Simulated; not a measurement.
Timings for CuSn32O32: PBE, HSE06 and more

The system is a supercell of composition CuSn32O32. A run at the HSE06 level (65 atoms, 1×1×1 shifted k mesh) finished in 33 s, on one NVIDIA H100 GPU and 4 threads of an AMD EPYC 7R13 (Zen 3).

Cell: 65 atoms, edges of 11.993, 11.993 and 10.659 Å, angles of 63.6°, 63.6° and 52.8°, 16.31 Å³ per atom. Single points with forces, computed with an electronic-structure code. Settings: spin-polarised; total moment held. Each run used one NVIDIA H100 GPU and 4 threads of an AMD EPYC 7R13 (Zen 3).

Method  Basis                         k mesh         Gap (eV)  Largest force (eV/Å)  Net moment (μB)  Wall time
PBE     PAW (an earlier set), 420 eV  2×2×2 shifted  none      0.184                 1.00             4.6 s
r²SCAN  PAW (an earlier set), 500 eV  1×1×1 shifted  0.08      0.518                 1.00             5.5 s
HSE06   PAW (an earlier set), 420 eV  1×1×1 shifted  0.28      0.715                 1.00             33 s

No ratio to PBE is drawn for r²SCAN or HSE06, since the runs differ in settings. At one k point in this cell, the results of HSE06 may be off.

Times are wall-clock times, each measured once on a host shared with other jobs, which makes it rough. Other jobs may have used the GPU too. The times of the program are those of a development build of December 2026. With spin, its times can include a search for a lower state. Gaps lie between the cell's highest filled and lowest empty level on the k mesh. Results belong to these settings; their convergence is not shown here.
